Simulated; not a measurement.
# W12Si23 at 3 levels of theory: results, times and hardware

The system is a supercell of composition W12Si23. A run at the r²SCAN level (35 atoms, 3×3×2 k mesh) took 27 s, on 8 threads of an AMD EPYC 7R43 (Zen 3).

Cell: 35 atoms, edges of 9.097, 9.097 and 13.646 Å, angles of 138.4°, 138.4° and 60.3°, 14.06 Å³ per atom. Single points with forces, run with an electronic-structure code. Settings: a 3×3×2 k mesh; no spin polarisation. Each one ran with 8 threads of an AMD EPYC 7R43 (Zen 3).
- LDA (plane waves to 420 eV with PAW (an earlier set)): 14 s; no gap, largest force 0.155 eV/Å
- PBEsol (plane waves to 420 eV with PAW (an earlier set)): 14 s; no gap, largest force 0.064 eV/Å
- r²SCAN (plane waves to 500 eV with PAW (an earlier set)): 27 s; no gap, largest force 0.132 eV/Å

No ratio to LDA is drawn for r²SCAN, since the runs differ in settings.

The r²SCAN run was launched with `dft run input.yaml --threads 8 --pin off --max-ram 19783MiB --backend cpu --events-out ev --progress --plain --runs-dir out`.

Each time is the wall time of a single run on a host shared with other jobs, which makes it rough. The times of the program are those of a development build of December 2026. The 3×3×2 mesh is coarse, and a denser one would cost more. The results hold for the settings shown, and need not be converged.
